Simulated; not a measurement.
CH3CuOS: results and run times by method

CH3CuOS has 7 atoms, and is taken here as neutral and with spin multiplicity 1. A run at the CCSD(T)/def2-TZVP level (162 basis functions) took 30 s, on 2 threads of an Intel Xeon 6975P-C (Granite Rapids). Every run below took under a minute.

Neighbour distances include: Cu–S 2.14 Å, Cu–O 1.93 Å, Cu–C 2.14 Å, C–O 1.25 Å. Single points, run with an electronic-structure code. Hardware for each run: 2 threads of an Intel Xeon 6975P-C (Granite Rapids).

Method   Basis                       Energy (hartree)  Correlation energy (hartree)  HOMO–LUMO gap (eV)  Dipole (D)  Wall time  Notes
PBE0     def2-TZVPD (198 functions)  −2153.41752       –                             3.63                4.31        4.2 s      also forces
CCSD(T)  def2-TZVP (162 functions)   −2152.24086       −1.24834                      –                   –           30 s       12 frozen orbitals

No cost ratio is given, since the runs differ in settings.

Another geometry was used too. Neighbour distances include: Cu–S 2.08 Å, Cu–O 1.73 Å, Cu–C 1.93 Å, C–O 1.26 Å. Single point, computed with an electronic-structure code. Settings: def2-SVP (92 functions); no search from other starts. r²SCAN-D4 took 1.1 s on 2 threads of an Intel Xeon 6975P-C (Granite Rapids). Result: energy −2153.31326 hartree, HOMO–LUMO gap 2.37 eV.

The CCSD(T)/def2-TZVP run was launched with:
    dft run input.yaml --threads 2 --pin off --max-ram 4350MiB --events-out events.jsonl --progress --plain --runs-dir runs

Times are wall-clock times, each measured once on a host shared with other jobs, which makes it rough. The program was a development build of December 2026, and later builds may differ in speed. Unless noted, its times include a search for a lower state from other starts. Results belong to these settings; their convergence is not shown here.
